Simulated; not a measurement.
# What PBE and HSE06 cost for TiSi3O8

The system is a crystal of composition TiSi3O8. A run at the HSE06 level (12 atoms, 4×4×4 k mesh) needed 76 s, on one NVIDIA H100 GPU and 2 threads of an AMD EPYC 7R13 (Zen 3). Every run below took under five minutes.

Cell: 12 atoms, space group P2, edges of 4.599, 4.219 and 5.116 Å, angles of 90°, 90° and 88.1°, 8.27 Å³ per atom. Single points with forces, stress and bands on a path, run with an electronic-structure code. Settings: no spin polarisation. Each one ran with one NVIDIA H100 GPU and 2 threads of an AMD EPYC 7R13 (Zen 3).

| Method | Basis | k mesh | Gap (eV) | Pressure (GPa) | Largest force (eV/Å) | Wall time | Notes |
| --- | --- | --- | --- | --- | --- | --- | --- |
| PBE | PAW, 420 eV | 6×6×6 | 2.65 | 8.4 | 0.154 | 9.9 s | also fields on a grid |
| r²SCAN | PAW, 500 eV | 6×6×6 | 3.06 | 0.0 | 0.003 | 15 s |  |
| HSE06 | PAW, 420 eV | 4×4×4 | 4.37 | −2.4 | 0.196 | 76 s |  |
| PBE0 | PAW, 420 eV | 4×4×4 | 5.14 | −2.4 | 0.202 | 72 s | also fields on a grid |

No ratio to PBE is drawn for r²SCAN, HSE06 or PBE0, since the runs differ in settings.

Starting cell: 12 atoms, space group P2, edges of 4.261, 4.640 and 5.166 Å, angles of 90°, 90° and 88.1°, 8.51 Å³ per atom. Relaxation of cell and atoms, computed with an electronic-structure code. Further output: fields on a grid. Settings: plane waves to 500 eV with PAW; a 6×6×4 k mesh; no spin polarisation. r²SCAN took 10 s on one NVIDIA H100 GPU and 2 threads of an AMD EPYC 7R13 (Zen 3). Result: relaxed volume 8.27 Å³/atom, gap 3.06 eV.

Each time is the wall time of a single run on a shared host, where other jobs can slow it. Other jobs may have used the GPU too. The program was a development build of December 2026, and later builds may differ in speed. Gaps are read on the k mesh, which can miss the band edges. Results belong to these settings; their convergence is not shown here.
